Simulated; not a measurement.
# Timings for BSiH3O2: LDA, CCSD(T) and more

BSiH3O2 has 7 atoms, and is taken here as neutral and with spin multiplicity 1. A run at the CCSD(T)/def2-TZVPP level (177 basis functions) took 42 s, on 2 threads of an Arm Neoverse V1. Every run below took under a minute.

Neighbour distances include: Si–O 1.68 Å, B–Si 2.08 Å, B–O 1.39 Å, Si–H 1.48 Å. Single points, computed with an electronic-structure code. Each one ran with 2 threads of an Arm Neoverse V1.

| Method | Basis | Energy (hartree) | Correlation energy (hartree) | HOMO–LUMO gap (eV) | Dipole (D) | Wall time | Notes |
| --- | --- | --- | --- | --- | --- | --- | --- |
| LDA | def2-TZVPP (177 functions) | −464.29777 | – | 6.44 | – | 1.1 s |  |
| BLYP-D4 | def2-TZVPP (177 functions) | −466.79265 | – | 6.48 | – | 2.2 s |  |
| B97M-V | def2-TZVPP (177 functions) | −466.71299 | – | 7.15 | – | 8.5 s |  |
| r²SCAN-D4 | def2-TZVPP (177 functions) | −466.70718 | – | 7.28 | 1.45 | 5.0 s | also forces |
| BHLYP-D4 | def2-TZVPP (177 functions) | −466.74871 | – | 11.45 | – | 2.8 s |  |
| HSE06-D4 | def2-TZVPP (177 functions) | −466.48958 | – | 8.23 | – | 2.9 s |  |
| PBE0-D4 | def2-TZVPP (177 functions) | −466.50467 | – | 9.02 | – | 2.7 s |  |
| B2PLYP | def2-TZVPP (177 functions) | −466.58537 | – | – | – | 4.7 s | 8 frozen orbitals |
| MP2 | def2-QZVPP (331 functions) | −466.08067 | −0.72928 | – | – | 15 s | 8 frozen orbitals |
| RPA@PBE | def2-TZVPP (177 functions) | −466.36569 | −1.08554 | – | – | 4.9 s | 8 frozen orbitals |
| CCSD(T) | def2-TZVPP (177 functions) | −466.05483 | −0.72169 | – | – | 42 s | 8 frozen orbitals |

At the same numerical settings on the same kind of machine, B2PLYP/def2-TZVPP took about 4.1 times as long as LDA/def2-TZVPP, RPA@PBE/def2-TZVPP about 4.3 times and CCSD(T)/def2-TZVPP about 36 times. No ratio to LDA/def2-TZVPP is drawn for r²SCAN-D4/def2-TZVPP or MP2/def2-QZVPP, since the runs differ in settings.

The CCSD(T)/def2-TZVPP run was launched with `dft run in.yaml --threads 2 --pin off --events-out ev --progress --plain --max-ram 4352MiB`.

Times are wall-clock times, each measured once on a shared host, where other jobs can slow it. The times of the program are those of a development build of December 2026. Unless noted, its times include a search for a lower state from other starts. The results hold for the settings shown, and need not be converged.
